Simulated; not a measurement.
# How long does CCSD(T) take for CH5AlSe?

CH5AlSe (SMILES C[Se][AlH2]) has 8 atoms, and is taken here as neutral and with spin multiplicity 1. A run at the CCSD(T)/def2-TZVP level (146 basis functions) needed 60 s, on 2 threads of an AMD EPYC (Zen 3).

Neighbour distances: Al–Se 2.30 Å, C–Se 1.96 Å, Al–H 1.58 to 1.59 Å, C–H 1.10 Å. Single points, computed with an electronic-structure code. Each one ran with 2 threads of an AMD EPYC (Zen 3).
- PBE0 (def2-TZVPD, 182 functions; also forces): 19 s; energy −2684.68947 hartree, HOMO–LUMO gap 5.55 eV, dipole 1.38 D
- CCSD(T) (def2-TZVP, 146 functions; 15 frozen orbitals): 60 s; energy −2683.16526 hartree, correlation energy −0.57569 hartree

No ratio is drawn from the two times, since the runs differ in settings.

Another geometry was used too. Neighbour distances: Al–Se 2.31 Å, C–Se 1.99 Å, Al–H 1.54 Å, C–H 1.09 Å. Single point, run with an electronic-structure code. Settings: def2-SVP (89 functions); no search from other starts. r²SCAN-D4 took 4.0 s on 2 threads of an AMD EPYC (Zen 3). Result: energy −2684.63992 hartree.

The CCSD(T)/def2-TZVP run was launched with `dft run input.yaml --threads 2 --pin off --max-ram 4350MiB --events-out events.jsonl --progress --plain --runs-dir runs`.

Times are wall-clock times, each measured once on a host shared with other jobs, which makes it rough. The program was a development build of December 2026, and later builds may differ in speed. Unless noted, its times include a search for a lower state from other starts. Results belong to these settings; their convergence is not shown here.
